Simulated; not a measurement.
What PBE and r²SCAN cost for TaBiO3

The system is a crystal of composition TaBiO3. A run at the r²SCAN level (5 atoms, 10×8×6 k mesh) took 36 s, on 1 thread of an Arm Neoverse V2. Every run below took under five minutes.

Starting cell: 5 atoms, space group P2/m, edges of 3.213, 5.507 and 3.931 Å, angles of 90°, 100.5° and 90°, 13.68 Å³ per atom. Relaxation of cell and atoms, computed with an electronic-structure code. Settings: plane waves to 420 eV with PAW; a 6×4×4 k mesh; no spin polarisation. PBE took 1.8 min on 1 thread of an Arm Neoverse V2. Result: relaxed volume 16.12 Å³/atom, no gap.

Another cell: 5 atoms, space group Pmmm, edges of 3.109, 3.866 and 6.691 Å, angles of 90°, 16.09 Å³ per atom. Single point with forces and stress, computed with an electronic-structure code. Settings: plane waves to 500 eV with PAW; a 10×8×6 k mesh; no spin polarisation. r²SCAN took 36 s on 1 thread of an Arm Neoverse V2. Result: no gap, pressure −3.9 GPa, largest force 0.381 eV/Å.

The r²SCAN run was launched with:
    dft run input.yaml --threads 1 --pin off --max-ram 2560MiB --backend cpu --events-out ev --progress --plain --runs-dir out

Times are wall-clock times, each measured once on a host shared with other jobs, which makes it rough. The times of the program are those of a development build of December 2026. The results hold for the settings shown, and need not be converged.
